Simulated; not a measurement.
# Timings for C3H8OSeSi: r²SCAN, CCSD(T) and more

C3H8OSeSi (SMILES CO[SiH]1CC[Se]1) has 14 atoms, and is taken here as neutral and with spin multiplicity 1. A run at the CCSD(T)/def2-SVP level (146 basis functions) needed 60 s, on 2 threads of an Intel Xeon at 2.7 GHz.

Neighbour distances include: Si–Se 2.30 Å, C–Se 2.02 Å, Si–O 1.68 Å, Si–C 1.90 Å. Single points, run with an electronic-structure code. Hardware for each run: 2 threads of an Intel Xeon at 2.7 GHz.
- MP2 (def2-TZVPP, 326 functions; 18 frozen orbitals): 17 s; energy −2883.18254 hartree, correlation energy −1.14416 hartree
- CCSD(T) (def2-SVP, 146 functions; 18 frozen orbitals): 60 s; energy −2882.42875 hartree, correlation energy −1.01916 hartree

No ratio is drawn from the two times, since the runs differ in settings.

Another geometry was used too. Neighbour distances include: Si–Se 2.31 Å, C–Se 1.99 Å, Si–O 1.61 Å, Si–C 1.91 Å. Single point, run with an electronic-structure code. Settings: def2-SVP (146 functions); no search from other starts. r²SCAN-D4 took 4.2 s on 2 threads of an Intel Xeon at 2.7 GHz. Result: energy −2884.77770 hartree.

The CCSD(T)/def2-SVP run was launched with `dft run input.yaml --threads 2 --pin off --max-ram 5220MiB --events-out events.jsonl --progress --plain --runs-dir runs`.

Each time is the wall time of a single run on a shared host, where other jobs can slow it. The program was a development build of December 2026, and later builds may differ in speed. Unless noted, its times include a search for a lower state from other starts. Results belong to these settings; their convergence is not shown here.
